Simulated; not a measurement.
# Zr2H6SO6 at 3 levels of theory: results, times and hardware

Zr2H6SO6 has 15 atoms, and is taken here as neutral and with spin multiplicity 3, which need not be its ground state. A run at the PBE0-D4/def2-TZVP level (339 basis functions) finished in 57 s, on 4 threads of an Arm Neoverse V1. Every run below took under a minute.

Neighbour distances: Zr–Zr 3.43 Å, Zr–S 2.40 to 2.55 Å, Zr–O 1.93 to 2.41 Å, O–H 0.97 to 0.99 Å. Single points, computed with an electronic-structure code. Settings: def2-TZVP (339 functions); unrestricted; no search from other starts; core potential. Each run used 4 threads of an Arm Neoverse V1.
- PBE-D4 (started from an earlier run): 21 s; energy −947.25638 hartree
- r²SCAN-D4 (started from an earlier run): 47 s; energy −947.66558 hartree
- PBE0-D4: 57 s; energy −947.21126 hartree

No ratio to PBE-D4 is drawn for r²SCAN-D4 or PBE0-D4, because of different settings or a start from an earlier run.

The PBE0-D4 run was launched with `dft run in.yaml --threads 4 --pin off --events-out ev --progress --plain --max-ram 4787MiB`.

Times are wall-clock times, each measured once on a host shared with other jobs, which makes it rough. The times of the program are those of a development build of December 2026. The results hold for the settings shown, and need not be converged.
